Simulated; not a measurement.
# MnSi47C48 at 2 levels of theory: results, times and hardware

The system is a supercell of composition MnSi47C48 with a charge of −1 per cell. A run at the HSE06 level (96 atoms, 1×1×1 shifted k mesh) took 19 min, on 7 threads of an Arm Neoverse V2.

Starting cell: 96 atoms, edges of 9.234, 10.663 and 10.076 Å, angles of 90°, 10.33 Å³ per atom. Relaxation of the atoms, computed with an electronic-structure code. Further output: populations. Settings: plane waves to 420 eV with PAW; a 1×1×1 shifted k mesh; spin-polarised; symmetry off. PBEsol took 4.8 min on 7 threads of an Arm Neoverse V2. Result: gap 0.15 eV, net moment 4.00 μB.

Cell: 96 atoms, edges of 9.234, 10.663 and 10.076 Å, angles of 90°, 10.33 Å³ per atom. Its atoms' positions may differ from those above. Single point with forces, populations and analysis of states, computed with an electronic-structure code. Settings: plane waves to 420 eV with PAW; a 1×1×1 shifted k mesh; spin-polarised; symmetry off. HSE06 took 19 min on 7 threads of an Arm Neoverse V2. Result: largest force 0.680 eV/Å.

At one k point in this cell, the results of HSE06 may be off. The forces show that the atoms are well away from equilibrium.

The HSE06 run was launched with `dft run in.yaml --threads 7 --pin off --max-ram 13300MiB --runs-dir r --events-out ev --progress --plain`.

Each time is the wall time of a single run on a host shared with other jobs, which makes it rough. The times of the program are those of a development build of December 2026. With spin, its times can include a search for a lower state. Gaps lie between the cell's highest filled and lowest empty level on the k mesh. The results hold for the settings shown, and need not be converged.
